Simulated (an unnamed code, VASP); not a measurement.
What PBEsol and PBE0 cost for CsCdCl3

The system is a crystal of composition CsCdCl3. A run at the PBE0 level (10 atoms, 2×2×2 k mesh) needed 10 min in VASP, with 1 MPI rank on an Intel Xeon Platinum 8375C (Ice Lake).

Starting cell: 10 atoms, space group P6_3/mmc, edges of 7.268, 7.268 and 6.449 Å, angles of 90°, 90° and 120°, 29.51 Å³ per atom. Relaxation of cell and atoms, run with the unnamed code. Settings: plane waves to 500 eV with PAW; a 6×6×6 k mesh; no spin polarisation; r²SCAN+rVV10. Result: relaxed volume 29.31 Å³/atom, gap 4.35 eV.

The cell is the same as at the start above. Single point with forces and stress, computed with VASP 6.6.1. Settings: plane waves to 500 eV with PAW (Cd, Cl, Cs_sv); a 6×6×6 k mesh; no spin polarisation. PBEsol took 6.0 min with 1 MPI rank on an AMD EPYC (Zen 5). Result: gap 3.64 eV, pressure 0.2 GPa, largest force 0.043 eV/Å.

Another cell: 10 atoms, space group P6_3/mmc, edges of 6.656, 6.656 and 5.720 Å, angles of 90°, 90° and 60°, 21.94 Å³ per atom. Single point with forces and stress, run with VASP 6.6.1. Settings: plane waves to 400 eV with PAW (Cd, Cl, Cs_sv); a 2×2×2 k mesh; no spin polarisation. PBE0 (PRECFOCK = Fast) took 10 min with 1 MPI rank on an Intel Xeon Platinum 8375C (Ice Lake). Result: gap 4.69 eV, pressure 12.4 GPa, largest force 1.797 eV/Å.

The forces show that the atoms are well away from equilibrium. The time of PBE0 includes a first step with PBE, which took 41 s.

Each step of the PBE0 run was launched with:
    mpirun -np 1 vasp_std > vasp.out

Times are wall-clock times, each measured once on a shared host, where other jobs can slow it. The unnamed code was a development build of December 2026. Gaps are read on the k mesh, which can miss the band edges. Results belong to these settings; their convergence is not shown here.
